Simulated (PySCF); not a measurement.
[The picture that belongs here is missing.]

CH$_{5}$F$_{3}$N, charge +1, SMILES `[NH4+].FC(F)F`. Density of the complex less the densities of the two fragments at the same geometry, ±0.006 e/Å³ (green: gain, purple: loss). Fragment A: H4N(+1) (atoms 1–5); fragment B: CHF3.

Method: r2SCAN/6-311+G**; geometry: GFN2-xTB; program: PySCF.

Input script:

```python
import numpy as np
from pyscf import gto, scf, dft
from pyscf.scf import atom_ks, atom_hf
from scipy.linalg import block_diag
from pyscf.dispersion import dftd3

def solve(mol, dm0=None, hcore=None):
    mf = (dft.UKS if mol.spin else dft.RKS)(mol, xc='r2scan')
    mf.grids.level = 3
    mf = mf.density_fit(auxbasis='def2-universal-jkfit')
    mf.conv_tol, mf.max_cycle = 1e-8, 80
    if hcore is not None:
        mf.get_hcore = lambda *args: hcore
    mf.kernel(dm0)
    if not mf.converged:
        mf = mf.newton().run(mf.mo_coeff, mf.mo_occ, max_cycle=30)
    assert mf.converged, 'SCF not converged'
    return mf

mol = gto.M(atom='''
N     -2.44836     0.00049    -0.24521
H     -2.67493     0.00203    -1.24836
H     -1.89515    -0.84085    -0.01791
H     -3.31704    -0.00072     0.30446
H     -1.89531     0.84025    -0.01545
F      0.26628    -1.05999     0.45027
C      1.08134    -0.00096     0.30715
F      1.52841     0.00203    -0.92628
F      0.26606     1.05847     0.45336
H      1.88613    -0.00289     1.05456
''', basis='6-311+g**', charge=1, spin=0, verbose=4)
mol_a = gto.M(atom='''
N     -2.44836     0.00049    -0.24521
H     -2.67493     0.00203    -1.24836
H     -1.89515    -0.84085    -0.01791
H     -3.31704    -0.00072     0.30446
H     -1.89531     0.84025    -0.01545
ghost-F      0.26628    -1.05999     0.45027
ghost-C      1.08134    -0.00096     0.30715
ghost-F      1.52841     0.00203    -0.92628
ghost-F      0.26606     1.05847     0.45336
ghost-H      1.88613    -0.00289     1.05456
''', basis='6-311+g**', charge=1, spin=0, verbose=4)
mol_b = gto.M(atom='''
ghost-N     -2.44836     0.00049    -0.24521
ghost-H     -2.67493     0.00203    -1.24836
ghost-H     -1.89515    -0.84085    -0.01791
ghost-H     -3.31704    -0.00072     0.30446
ghost-H     -1.89531     0.84025    -0.01545
F      0.26628    -1.05999     0.45027
C      1.08134    -0.00096     0.30715
F      1.52841     0.00203    -0.92628
F      0.26606     1.05847     0.45336
H      1.88613    -0.00289     1.05456
''', basis='6-311+g**', charge=0, spin=0, verbose=4)
ab, a, b = solve(mol), solve(mol_a), solve(mol_b)
e_int = ab.e_tot - a.e_tot - b.e_tot
print('counterpoise-corrected interaction energy / kcal/mol', e_int * 627.5095)
def disp(atoms, charge):
    m = gto.M(atom=atoms, charge=charge, basis='sto-3g', spin=None, unit='Bohr', verbose=0)
    return dftd3.DFTD3Dispersion(m, xc='r2scan', version='d3bj').get_dispersion()['energy']
e_disp = disp(mol._atom, mol.charge) - disp(mol._atom[:5], mol_a.charge) - disp(mol._atom[5:], mol_b.charge)
print('D3(BJ) part / kcal/mol', e_disp * 627.5095)
# spherically averaged free atoms, for the promolecule
atm = atom_ks.get_atm_nrks(mol, xc='r2scan')
pro = block_diag(*[(atm[a[0]][2] * atm[a[0]][3]) @ atm[a[0]][2].T for a in mol._atom])
np.savez('result.npz', e_int=e_int, e_disp=e_disp, dm_a=a.make_rdm1(), dm_b=b.make_rdm1(), c=ab.mo_coeff, occ=ab.mo_occ, eps=ab.mo_energy, pro=pro, d=[f.dip_moment(verbose=0) for f in (ab, a, b)])
```

Launched as:

```sh
OMP_NUM_THREADS=1 python input.py
```

93 s on 1 thread of Intel(R) Xeon(R) Processor @ 2.30GHz, with other jobs on the host, peak memory 0.6 GiB

Q: How is the density rearranged on binding?

A: Hirshfeld charges show 0.024 e passing from B to A. F9 gains most density (−0.016 e in charge) and H10 loses most (+0.026 e); 0.13 e is displaced in all.

Q: What is the interaction energy, and which contacts carry it?

A: The counterpoise-corrected interaction energy of the frozen fragments is −9.6 kcal/mol without dispersion correction and −9.9 kcal/mol with D3(BJ). Contacts: H5···F9, hydrogen bond, 2.22 Å, ρ = 0.012 a.u.; H3···F6, hydrogen bond, 2.22 Å, ρ = 0.012 a.u.
